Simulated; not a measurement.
# The cost of calculations on MgH8O12Cl2

The system is a periodic cell of composition MgH8O12Cl2. A run at the r²SCAN level (23 atoms, 4×4×4 k mesh) took 2.3 min, on 1 thread of an Arm Neoverse V1.

Starting cell: 23 atoms, space group C2, edges of 6.997, 6.997 and 5.937 Å, angles of 108.2°, 108.2° and 69.8°, 10.97 Å³ per atom. Relaxation of the atoms, run with an electronic-structure code. Further output: populations, fields on a grid and field gradients. Settings: plane waves to 420 eV with PAW; a 4×4×4 k mesh; no spin polarisation. PBE took 14 min on 1 thread of an Arm Neoverse V1. Result: gap 5.36 eV.

Another cell: 23 atoms, space group C2/m, edges of 6.997, 6.997 and 5.937 Å, angles of 108.2°, 108.2° and 69.8°, 10.97 Å³ per atom. Single point with forces, stress, populations and field gradients, run with an electronic-structure code. Settings: plane waves to 500 eV with PAW; a 4×4×4 k mesh; no spin polarisation. r²SCAN took 2.3 min on 1 thread of an Arm Neoverse V1. Result: gap 6.03 eV, pressure −3.2 GPa, largest force 0.797 eV/Å.

The forces show that the atoms are well away from equilibrium.

The r²SCAN run was launched with `dft run input.yaml --threads 1 --pin off --max-ram 3072MiB --backend cpu --events-out ev --progress --plain --runs-dir out`.

Each time is the wall time of a single run on a shared host, where other jobs can slow it. The times of the program are those of a development build of December 2026. Gaps are read on the k mesh, which can miss the band edges. The results hold for the settings shown, and need not be converged.
